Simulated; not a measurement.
# Timings for AlGeH6OCl: PBE and r²SCAN

AlGeH6OCl has 10 atoms, and is taken here as neutral and with spin multiplicity 1. A geometry optimisation at the r²SCAN-D4/def2-SVP level (112 basis functions) took 66 s, on 4 threads of an Arm Neoverse V1. Every run below took under five minutes.

Neighbour distances at the start include: Ge–Cl 2.22 Å, Al–Cl 2.61 Å, Al–O 1.75 Å, Ge–H 1.52 to 1.54 Å. Geometry optimisation, computed with an electronic-structure code. Settings: def2-SVP (112 functions). r²SCAN-D4 took 66 s on 4 threads of an Arm Neoverse V1. Result: energy −2857.89773 hartree, dipole 3.65 D.

Neighbour distances at the start include: Ge–Cl 2.23 Å, Al–Cl 2.62 Å, Al–O 1.76 Å, Ge–H 1.54 to 1.55 Å. Geometry optimisation, run with an electronic-structure code. Settings: def2-SVP (112 functions). PBE took 25 s on 2 threads of an Intel Xeon Platinum 8488C (Sapphire Rapids). Result: energy −2857.25281 hartree, dipole 3.43 D.

The r²SCAN-D4 run was launched with `dft run input.yaml --threads 4 --pin off --max-ram 5120MiB --backend cpu --events-out ev --progress --plain --runs-dir out`.

Each time is the wall time of a single run on a shared host, where other jobs can slow it. The program was a development build of December 2026, and later builds may differ in speed. Unless noted, its times include a search for a lower state from other starts. The results hold for the settings shown, and need not be converged.
